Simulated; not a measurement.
What PBE and CCSD(T) cost for MoH2SO2F

MoH2SO2F has 7 atoms, and is taken here as neutral and with spin multiplicity 4, which need not be its ground state. A run at the CCSD(T)/def2-TZVPP level (219 basis functions) finished in 23 s, on one NVIDIA H100 GPU and 1 thread of an AMD EPYC 7R13 (Zen 3). Every run below took under five minutes.

Neighbour distances: Mo–S 2.36 Å, Mo–F 1.86 Å, Mo–O 1.87 to 1.88 Å, O–H 0.97 Å. Single points, run with an electronic-structure code. Settings: unrestricted; core potential.

Method   Basis                       Energy (hartree)  Correlation energy (hartree)  Wall time  Hardware                                           Notes
PBE      def2-SVP (101 functions)    −717.25018        –                             11 s       1 thread, AMD EPYC 7R13 (Zen 3)
r²SCAN   def2-SVP (101 functions)    −717.53919        –                             20 s       1 thread, AMD EPYC 7R13 (Zen 3)
B3LYP    def2-SVP (101 functions)    −717.67173        –                             14 s       1 thread, AMD EPYC 7R13 (Zen 3)
PBE0     def2-SVP (101 functions)    −717.22548        –                             16 s       1 thread, AMD EPYC 7R13 (Zen 3)
ωB97M-V  def2-SVP (101 functions)    −717.43916        –                             75 s       1 thread, AMD EPYC 7R13 (Zen 3)
B2PLYP   def2-SVP (101 functions)    −717.09836        –                             26 s       1 thread, AMD EPYC 7R13 (Zen 3)                    12 frozen orbitals
CCSD(T)  def2-TZVPP (219 functions)  −716.76565        −1.13726                      23 s       1 × NVIDIA H100 + 1 thread, AMD EPYC 7R13 (Zen 3)  12 frozen orbitals

No ratio to PBE/def2-SVP is drawn for the higher levels, because of different hardware or settings or searches for a lower state.

Neighbour distances at the start: Mo–S 2.12 Å, Mo–F 2.19 Å, Mo–O 1.91 to 1.99 Å, O–H 1.00 to 1.02 Å. Geometry optimisation, computed with an electronic-structure code. Settings: def2-SVP (101 functions); unrestricted; core potential. PBE0 took 25 s on one NVIDIA H100 GPU and 1 thread of an AMD EPYC 7R13 (Zen 3). Result: energy −717.22548 hartree, dipole 4.53 D.

The CCSD(T)/def2-TZVPP run was launched with:
    dft run in.yaml --threads 1 --pin off --events-out ev --progress --plain --max-ram 24576MiB --backend cuda --devices 0, --max-vram 18GiB

Times are wall-clock times, each measured once on a host shared with other jobs, which makes it rough. Other jobs may have used the GPU too. The times of the program are those of a development build of December 2026. Unless noted, its times include a search for a lower state from other starts. The results hold for the settings shown, and need not be converged.
